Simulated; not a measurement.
# CH3BSi: results and run times by method

CH3BSi (SMILES C#[B-][SiH2+]) has 6 atoms, and is taken here as neutral and with spin multiplicity 1. A run at the r²SCAN-D4/def2-SVP level (61 basis functions) needed 1.8 s, on 2 threads of an Intel Xeon at 2.5 GHz (Skylake/Cascade Lake). Every run below took under ten seconds.

Neighbour distances: B–Si 1.85 Å, B–C 1.33 Å, Si–H 1.48 Å, C–H 1.06 Å. Single points, computed with an electronic-structure code. Hardware for each run: 2 threads of an Intel Xeon at 2.5 GHz (Skylake/Cascade Lake).

| Method | Basis | Energy (hartree) | Wall time | Notes |
| --- | --- | --- | --- | --- |
| r²SCAN-D4 | def2-SVP (61 functions) | −353.88465 | 1.8 s | no search from other starts |
| HF | STO-3G (22 functions) | −348.89548 | 0.41 s |  |

No ratio is drawn from the two times, since the runs differ in settings.

The r²SCAN-D4/def2-SVP run was launched with `dft run input.yaml --threads 2 --pin off --max-ram 4350MiB --events-out events.jsonl --progress --plain --runs-dir runs`.

Times are wall-clock times, each measured once on a shared host, where other jobs can slow it. The program was a development build of December 2026, and later builds may differ in speed. Unless noted, its times include a search for a lower state from other starts. Results belong to these settings; their convergence is not shown here.
